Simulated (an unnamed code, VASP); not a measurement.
# MoSeS: results and run times by method

The system is a crystal of composition MoSeS. A run at the HSE06 level (6 atoms, 6×6×2 k mesh) finished in 51 s in the unnamed code, on 4 threads of an Intel Xeon 6975P-C (Granite Rapids).

Cell: 6 atoms, space group P-3m1, edges of 3.241, 3.241 and 12.872 Å, angles of 90°, 90° and 120°, 19.52 Å³ per atom. Single points with forces, stress and bands on a path, run with the unnamed code. Settings: no spin polarisation. Each run used 4 threads of an Intel Xeon 6975P-C (Granite Rapids).

| Method | Basis | k mesh | Gap (eV) | Pressure (GPa) | Largest force (eV/Å) | Wall time | Notes |
| --- | --- | --- | --- | --- | --- | --- | --- |
| PBE | PAW, 420 eV | 12×12×2 | 0.79 | 2.5 | 0.199 | 2.8 s |  |
| r²SCAN | PAW, 500 eV | 12×12×2 | 0.90 | 1.2 | 0.053 | 4.0 s |  |
| HF | PAW, 420 eV | 6×6×2 | 5.45 | 1.5 | 0.923 | 60 s |  |
| HSE06 | PAW, 420 eV | 6×6×2 | 1.31 | −2.0 | 0.381 | 51 s | also fields on a grid |
| PBE0 | PAW, 420 eV | 6×6×2 | 1.97 | −2.1 | 0.375 | 51 s | also fields on a grid |

No ratio to PBE is drawn for r²SCAN, HSE06 or PBE0, since the runs differ in settings.

The cell is the same as above. Single points with forces and stress, computed with VASP 6.6.1. Settings: a 6×6×2 k mesh; no spin polarisation. Each one ran with 1 MPI rank on an Intel Xeon Platinum 8481C (Sapphire Rapids).

| Method | Basis | Gap (eV) | Pressure (GPa) | Largest force (eV/Å) | Notes |
| --- | --- | --- | --- | --- | --- |
| PBEsol | PAW (Mo_sv, S, Se), 500 eV | 0.76 | −2.0 | 0.161 |  |
| r²SCAN | PAW (Mo_sv, S, Se), 550 eV | 0.91 | 1.3 | 0.044 | also fields on a grid |

Starting cell: 6 atoms, space group P-3m1, edges of 3.242, 3.242 and 13.587 Å, angles of 90°, 90° and 120°, 20.61 Å³ per atom. Relaxations of cell and atoms, computed with the unnamed code. Settings: a 9×9×2 k mesh; no spin polarisation.

| Method | Basis | Relaxed volume (Å³/atom) | Gap (eV) | Wall time | Hardware |
| --- | --- | --- | --- | --- | --- |
| LDA | PAW, 420 eV | 18.22 | 0.64 | 10 s | 4 threads, AMD EPYC 7R43 (Zen 3) |
| r²SCAN+rVV10 | PAW, 500 eV | 19.35 | 0.93 | 52 s | 4 threads, Intel Xeon at 2.7 GHz |

No ratio is drawn from the two times, since the runs differ in hardware and settings.

The HSE06 run was launched with `dft run input.yaml --threads 4 --pin off --max-ram 5529MiB --backend cpu --events-out ev --progress --plain --runs-dir out`.

Each time is the wall time of a single run on a shared host, where other jobs can slow it. The times of the unnamed code are those of a development build of December 2026. Gaps are read on the k mesh, which can miss the band edges. The results hold for the settings shown, and need not be converged.
